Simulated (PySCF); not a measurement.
# Timings for C9H18: WP04, PBE0 and more

C9H18 (SMILES CC(C)C1CCCCC1) has 27 atoms, and is taken here as neutral and with spin multiplicity 1. An NMR calculation at the PBE0/pcSseg-1 level (243 basis functions) finished in 93 s in PySCF, on 1 thread of an Arm Neoverse N1. Every run below took under five minutes.

Neighbour distances: C–C 1.52 to 1.54 Å, C–H 1.10 to 1.11 Å. NMR calculations, run with PySCF 2.14.0 (with in-house routines). Settings: pcSseg-1 (243 functions); density fitting. Each one ran with 1 thread of an Arm Neoverse N1.

| Method | Mean C shielding (ppm) | Mean H shielding (ppm) | HOMO–LUMO gap (eV) | Wall time | Notes |
| --- | --- | --- | --- | --- | --- |
| PBE0 | 155.0 | 30.13 | 9.61 | 93 s | continuum solvent, dichloromethane |
| WP04 | 141.5 | 30.48 | 9.32 | 94 s | continuum solvent, chloroform |
| ωB97X-D | 155.4 | 30.28 | 13.28 | 1.9 min | continuum solvent, chloroform |

No ratio to PBE0 is drawn for WP04 or ωB97X-D, since the runs differ in settings.

Times are wall-clock times, each measured once on a shared host, where other jobs can slow it. Results belong to these settings; their convergence is not shown here.
